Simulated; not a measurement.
The cost of calculations on La5N2

The system is a crystal of composition La5N2. A run at the r²SCAN level (7 atoms, 12×12×2 k mesh) finished in 56 s, on 1 thread of an Intel Xeon Platinum 8259CL (Cascade Lake).

Cell: 7 atoms, space group P-3m1, edges of 3.722, 3.722 and 15.989 Å, angles of 90°, 90° and 120°, 27.40 Å³ per atom. Single points with forces and stress, computed with an electronic-structure code. Settings: no spin polarisation. Each run used 1 thread of an Intel Xeon Platinum 8259CL (Cascade Lake).

Method  Basis        k mesh   Gap (eV)  Pressure (GPa)  Largest force (eV/Å)  Wall time
PBE     PAW, 420 eV  6×6×2    none      0.0             0.078                 10 s
r²SCAN  PAW, 500 eV  12×12×2  none      0.1             0.065                 56 s

No cost ratio is given, since the runs differ in settings.

The r²SCAN run was launched with:
    dft run input.yaml --threads 1 --pin off --max-ram 2560MiB --backend cpu --events-out ev --progress --plain --runs-dir out

Each time is the wall time of a single run on a host shared with other jobs, which makes it rough. The program was a development build of December 2026, and later builds may differ in speed. Results belong to these settings; their convergence is not shown here.
